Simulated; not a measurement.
# Timings for GeH4BrCl: PBE and PBE0

GeH4BrCl has 7 atoms, and is taken here as neutral and with spin multiplicity 1. A geometry optimisation at the PBE0/def2-SVP level (102 basis functions) finished in 25 s, on 2 threads of an Arm Neoverse V2. Every run below took under a minute.

Neighbour distances at the start: Ge–Br 2.38 Å, Ge–H 1.52 to 1.54 Å, Cl–H 1.33 Å. No bond of normal length joins GeH3Br and HCl, which come within 2.49 Å. Geometry optimisation, run with an electronic-structure code. Settings: def2-SVP (102 functions). PBE0 took 25 s on 2 threads of an Arm Neoverse V2. Result: energy −5112.36208 hartree, dipole 2.46 D.

Neighbour distances at the start: Ge–Br 2.39 Å, Ge–H 1.53 to 1.55 Å, Cl–H 1.34 Å. No bond of normal length joins GeH3Br and HCl, which come within 2.43 Å. Geometry optimisation, computed with an electronic-structure code. Settings: def2-SVP (102 functions). PBE-D4 took 16 s on 2 threads of an Arm Neoverse V2. Result: energy −5112.17665 hartree, dipole 2.46 D.

The PBE0 run was launched with `dft run input.yaml --threads 2 --pin off --max-ram 3072MiB --backend cpu --events-out ev --progress --plain --runs-dir out`.

Times are wall-clock times, each measured once on a shared host, where other jobs can slow it. The program was a development build of December 2026, and later builds may differ in speed. Unless noted, its times include a search for a lower state from other starts. Results belong to these settings; their convergence is not shown here.
